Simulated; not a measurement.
# How long does CCSD(T) take for CBFNa?

CBFNa has 4 atoms, and is taken here as neutral and with spin multiplicity 2. A run at the CCSD(T)/def2-TZVPP level (125 basis functions) took 68 s, on 2 threads of an Arm Neoverse V1. Every run below took under five minutes.

Neighbour distances: Na–C 2.55 Å, Na–B 2.42 Å, C–F 1.31 Å, B–C 1.32 Å. Single points, computed with an electronic-structure code. Settings: def2-TZVPP (125 functions); unrestricted. Hardware for each run: 2 threads of an Arm Neoverse V1.

| Method | Energy (hartree) | Correlation energy (hartree) | Wall time | Notes |
| --- | --- | --- | --- | --- |
| PBE-D4 | −324.69880 | – | 6.0 s |  |
| r²SCAN-D4 | −324.88310 | – | 11 s |  |
| B3LYP-D4 | −325.00955 | – | 8.0 s |  |
| PBE0-D4 | −324.71145 | – | 4.5 s |  |
| ωB97M-V | −324.92567 | – | 29 s |  |
| CCSD(T) | −324.43309 | −0.68558 | 68 s | 4 frozen orbitals |

No ratio to PBE-D4 is drawn for the higher levels, because of different settings or searches for a lower state. ⟨S²⟩ of the unrestricted determinant reaches 1.07, against 0.75 for a pure spin state.

The CCSD(T) run was launched with `dft run in.yaml --threads 2 --pin off --events-out ev --progress --plain --max-ram 4352MiB`.

Each time is the wall time of a single run on a host shared with other jobs, which makes it rough. The program was a development build of December 2026, and later builds may differ in speed. Unless noted, its times include a search for a lower state from other starts. The results hold for the settings shown, and need not be converged.
